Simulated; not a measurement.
# How long does PBE0 take for SbI3?

SbI3 has 4 atoms, and is taken here as neutral and with spin multiplicity 3, which need not be its ground state. A run at the PBE0-D4/def2-TZVP level (200 basis functions) finished in 12 s, on 4 threads of an Intel Xeon at 2.6 GHz.

Neighbour distances: Sb–I 2.77 Å. Single points, run with an electronic-structure code. Settings: unrestricted; no search from other starts; core potential. Each run used 4 threads of an Intel Xeon at 2.6 GHz.

| Method | Basis | Energy (hartree) | Wall time | Notes |
| --- | --- | --- | --- | --- |
| PBE-D4 | def2-TZVP (200 functions) | −1133.38668 | 7.0 s | started from an earlier run |
| r²SCAN-D4 | def2-TZVP (200 functions) | −1133.85450 | 6.5 s | started from an earlier run |
| PBE0-D4 | def2-TZVP (200 functions) | −1133.45985 | 12 s |  |
| ωB97M-V | def2-mTZVP (144 functions) | −1133.03067 | 13 s |  |

No ratio to PBE-D4/def2-TZVP is drawn for r²SCAN-D4/def2-TZVP, PBE0-D4/def2-TZVP or ωB97M-V/def2-mTZVP, because of different settings or a start from an earlier run.

The PBE0-D4/def2-TZVP run was launched with `dft run in.yaml --threads 4 --pin off --events-out ev --progress --plain --max-ram 3916MiB`.

Each time is the wall time of a single run on a shared host, where other jobs can slow it. The times of the program are those of a development build of December 2026. Results belong to these settings; their convergence is not shown here.
